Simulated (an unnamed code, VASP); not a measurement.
# Timings for Pb2OBrF: PBE and r²SCAN

The system is a crystal of composition Pb2OBrF. A run at the r²SCAN level (10 atoms, 5×5×5 k mesh) took 16 min in VASP, with 1 MPI rank on an Intel Xeon.

Starting cell: 10 atoms, space group Cmme, edges of 5.891, 5.891 and 7.098 Å, angles of 114.5°, 90° and 90°, 22.41 Å³ per atom. Relaxation of cell and atoms, computed with the unnamed code. Further output: DOS, Bader charges, populations and fields on a grid. Settings: plane waves to 420 eV with PAW; a 4×5×5 k mesh; no spin polarisation; started from an earlier run; PBE. Result: relaxed volume 23.15 Å³/atom, gap 2.41 eV.

Another cell: 10 atoms, space group Cmme, edges of 5.916, 5.890 and 7.090 Å, angles of 114.5°, 90° and 90°, 22.47 Å³ per atom. Single point with forces and stress, run with VASP 6.6.1. Settings: plane waves to 520 eV with PAW (Br, F, O, Pb_d); a 5×5×5 k mesh; no spin polarisation. r²SCAN took 16 min with 1 MPI rank on an Intel Xeon. Result: gap 2.72 eV, pressure −2.5 GPa, largest force 0.896 eV/Å.

The forces show that the atoms are well away from equilibrium. The time of r²SCAN includes a first step with PBE, which took 4.7 min.

Each step of the r²SCAN run was launched with `mpirun -np 1 vasp_std > vasp.out`.

Each time is the wall time of a single run on a host shared with other jobs, which makes it rough. The unnamed code was a development build of December 2026. Gaps are read on the k mesh, which can miss the band edges. The results hold for the settings shown, and need not be converged.
